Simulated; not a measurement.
# CaAl31O48: results and run times by method

The system is a supercell of composition CaAl31O48. A run at the r²SCAN level (80 atoms, 1×1×1 k mesh) finished in 30 s, on 8 threads of an Arm Neoverse V1. Every run below took under a minute.

Cell: 80 atoms, edges of 10.361 Å, angles of 55.3°, 8.76 Å³ per atom. Single points with forces, computed with an electronic-structure code. Settings: a 1×1×1 k mesh; spin-polarised; total moment held. Each run used 8 threads of an Arm Neoverse V1.

| Method | Basis | Gap (eV) | Largest force (eV/Å) | Net moment (μB) | Wall time | Notes |
| --- | --- | --- | --- | --- | --- | --- |
| PBE | PAW (an earlier set), 420 eV | none | 0.029 | 1.00 | 5.0 s | started from an earlier run |
| r²SCAN | PAW (an earlier set), 500 eV | none | 0.183 | 1.00 | 30 s |  |

No ratio is drawn from the two times, since the runs differ in settings.

The r²SCAN run was launched with `dft run input.yaml --threads 8 --pin off --max-ram 19783MiB --backend cpu --events-out ev --progress --plain --runs-dir out`.

Each time is the wall time of a single run on a shared host, where other jobs can slow it. The program was a development build of December 2026, and later builds may differ in speed. With spin, its times can include a search for a lower state. The 1×1×1 mesh is coarse, and a denser one would cost more. Results belong to these settings; their convergence is not shown here.
